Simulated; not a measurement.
# What HF and r²SCAN cost for C2H10AlGeN

C2H10AlGeN (SMILES N[CH2][AlH][CH2][GeH3]) has 15 atoms, and is taken here as neutral and with spin multiplicity 1. A run at the r²SCAN-D4/def2-SVP level (142 basis functions) finished in 4.2 s, on 2 threads of an Arm Neoverse V1.

Neighbour distances include: Ge–C 1.97 Å, Al–C 2.00 to 2.02 Å, C–N 1.48 Å, Ge–H 1.50 Å. Single points, run with an electronic-structure code. Each one ran with 2 threads of an Arm Neoverse V1.
- r²SCAN-D4 (def2-SVP, 142 functions; no search from other starts): 4.2 s; energy −2455.82678 hartree, HOMO–LUMO gap 3.06 eV
- HF (STO-3G, 52 functions): 0.34 s; energy −2425.15935 hartree

No cost ratio is given, since the runs differ in settings.

The r²SCAN-D4/def2-SVP run was launched with `dft run input.yaml --threads 2 --pin off --max-ram 5220MiB --events-out events.jsonl --progress --plain --runs-dir runs`.

Each time is the wall time of a single run on a host shared with other jobs, which makes it rough. The times of the program are those of a development build of December 2026. Unless noted, its times include a search for a lower state from other starts. Results belong to these settings; their convergence is not shown here.
